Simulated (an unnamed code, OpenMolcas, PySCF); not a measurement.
# C4H12Ge: results and run times by method

C4H12Ge (SMILES CC(C)[CH2][GeH3]) has 17 atoms, and is taken here as neutral and with spin multiplicity 1. A run at the CCSD(T)/def2-SVP level (148 basis functions) took 40 s in the unnamed code, on 4 threads of an Arm Neoverse V1.

Neighbour distances: Ge–C 1.96 Å, C–C 1.52 to 1.53 Å, Ge–H 1.54 Å, C–H 1.09 to 1.10 Å. Single points, run with the unnamed code. Each run used 4 threads of an Arm Neoverse V1.

| Method | Basis | Energy (hartree) | Correlation energy (hartree) | HOMO–LUMO gap (eV) | Dipole (D) | Wall time | Notes |
| --- | --- | --- | --- | --- | --- | --- | --- |
| BLYP-D4 | def2-TZVPP (340 functions) | −2236.67577 | – | 6.96 | – | 8.5 s |  |
| revPBE-D4 | def2-TZVPP (340 functions) | −2236.53088 | – | 7.11 | – | 7.0 s |  |
| B97M-V | def2-TZVPP (340 functions) | −2236.32862 | – | 7.51 | – | 26 s |  |
| r²SCAN-D4 | def2-TZVPP (340 functions) | −2236.59695 | – | 7.82 | 0.91 | 15 s | also forces |
| BHLYP-D4 | def2-TZVPP (340 functions) | −2236.59484 | – | 10.84 | – | 12 s |  |
| HSE06-D4 | def2-TZVPP (340 functions) | −2236.24245 | – | 8.27 | – | 12 s |  |
| PBE0-D4 | def2-TZVPP (340 functions) | −2236.25374 | – | 9.04 | – | 13 s |  |
| B2PLYP | def2-TZVPP (340 functions) | −2236.17614 | – | – | – | 16 s | 13 frozen orbitals |
| MP2 | def2-TZVPP (340 functions) | −2234.86035 | −0.98185 | – | – | 12 s | 13 frozen orbitals |
| RPA@PBE | def2-TZVPP (340 functions) | −2235.46596 | −1.65341 | – | – | 16 s | 13 frozen orbitals |
| CCSD(T) | def2-SVP (148 functions) | −2234.36130 | −0.91677 | – | – | 40 s | 13 frozen orbitals |

On like hardware and at like settings, B2PLYP/def2-TZVPP took about 1.9 times as long as BLYP-D4/def2-TZVPP, MP2/def2-TZVPP about 1.4 times and RPA@PBE/def2-TZVPP about 1.8 times. No ratio to BLYP-D4/def2-TZVPP is drawn for r²SCAN-D4/def2-TZVPP or CCSD(T)/def2-SVP, since the runs differ in settings.

Neighbour distances: Ge–C 1.96 Å, C–C 1.52 to 1.53 Å, Ge–H 1.54 Å, C–H 1.09 to 1.10 Å. Single points, computed with PySCF 2.14.0. Settings: 6-31G* (112 functions).

| Method | Energy (hartree) | Correlation energy (hartree) | HOMO–LUMO gap (eV) | Dipole (D) | Hardware | Notes |
| --- | --- | --- | --- | --- | --- | --- |
| PBE | −2235.79438 | – | 7.43 | 0.95 | 1 thread, Arm Neoverse V2 |  |
| TPSS | −2236.36193 | – | 7.73 | 0.96 | 1 thread, Arm Neoverse V2 |  |
| PBE0 | −2235.89230 | – | 9.48 | 0.89 | 1 thread, Arm Neoverse V1 |  |
| B2PLYP | −2235.75416 | – | – | – | 1 thread, Arm Neoverse V1 | 13 frozen orbitals |
| CCSD(T) | −2234.37203 | −0.85244 | – | – | 1 thread, Arm Neoverse V2 | 13 frozen orbitals |

The geometry is the same as just above. Single points, computed with OpenMolcas 26.06. Settings: 6-31G* (112 functions). Hardware for each run: 1 thread of an AMD EPYC 9R45 (Zen 5).

| Method | Energy (hartree) | Correlation energy (hartree) | HOMO–LUMO gap (eV) | Dipole (D) | Notes |
| --- | --- | --- | --- | --- | --- |
| PBE | −2235.79438 | – | 7.43 | 0.95 | also forces |
| r²SCAN | −2236.22818 | – | 8.16 | 0.91 | also forces |
| HF | −2233.51958 | – | 15.23 | 0.80 | also forces |
| B3LYP | −2236.40586 | – | 9.00 | 0.90 | also forces |
| B2PLYP | −2235.75416 | – | – | – | 13 frozen orbitals |
| MP2 | −2234.29486 | −0.77528 | – | – | 13 frozen orbitals |
| CCSD(T) | −2234.37203 | −0.85244 | – | – | 13 frozen orbitals; Cholesky decomposition |

The CCSD(T)/def2-SVP run was launched with `dft run in.yaml --threads 4 --pin off --events-out ev --progress --plain --max-ram 11315MiB`.

Each time is the wall time of a single run on a host shared with other jobs, which makes it rough. The times of the unnamed code are those of a development build of December 2026. Unless noted, its times include a search for a lower state from other starts. The results hold for the settings shown, and need not be converged.
